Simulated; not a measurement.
The cost of calculations on Nb3Ru

The system is a crystal of composition Nb3Ru. A relaxation of cell and atoms at the r²SCAN level (4 atoms, 12×12×12 k mesh) took 1.8 min, on 1 thread of an Arm Neoverse V2.

Starting cell: 4 atoms, space group Fm-3m, edges of 4.571 Å, angles of 60°, 16.88 Å³ per atom. Relaxations of cell and atoms, computed with an electronic-structure code. Settings: a 12×12×12 k mesh; no spin polarisation.

Method  Basis        Relaxed volume (Å³/atom)  Gap (eV)  Wall time  Hardware
PBE     PAW, 420 eV  16.80                     none      34 s       1 thread, Arm Neoverse V1
r²SCAN  PAW, 500 eV  16.62                     none      1.8 min    1 thread, Arm Neoverse V2

No ratio is drawn from the two times, since the runs differ in hardware and settings.

The r²SCAN run was launched with:
    dft run input.yaml --threads 1 --pin off --max-ram 2560MiB --backend cpu --events-out ev --progress --plain --runs-dir out

Each time is the wall time of a single run on a shared host, where other jobs can slow it. The times of the program are those of a development build of December 2026. Results belong to these settings; their convergence is not shown here.
